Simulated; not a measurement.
# Timings for Si10H18S: PBE and PBE0

Si10H18S has 29 atoms, and is taken here with a charge of +1 and with spin multiplicity 2. A run at the PBE0-D4/def2-SVP level (288 basis functions) finished in 40 s, on 4 threads of an Arm Neoverse V1, building on an earlier run.

Neighbour distances: Si–S 2.16 Å, Si–Si 2.34 to 2.42 Å, S–H 1.37 Å, Si–H 1.50 to 1.51 Å. Single points, computed with an electronic-structure code. Settings: def2-SVP (288 functions); unrestricted; no search from other starts; started from an earlier run. Hardware for each run: 4 threads of an Arm Neoverse V1.
- PBE-D4: 19 s; energy −3301.06527 hartree
- PBE0-D4: 40 s; energy −3301.38968 hartree

No cost ratio is given, because of a start from an earlier run.

The PBE0-D4 run was launched with `dft run in.yaml --threads 4 --pin off --events-out ev --progress --plain --max-ram 6963MiB`.

Times are wall-clock times, each measured once on a shared host, where other jobs can slow it. The program was a development build of December 2026, and later builds may differ in speed. Results belong to these settings; their convergence is not shown here.
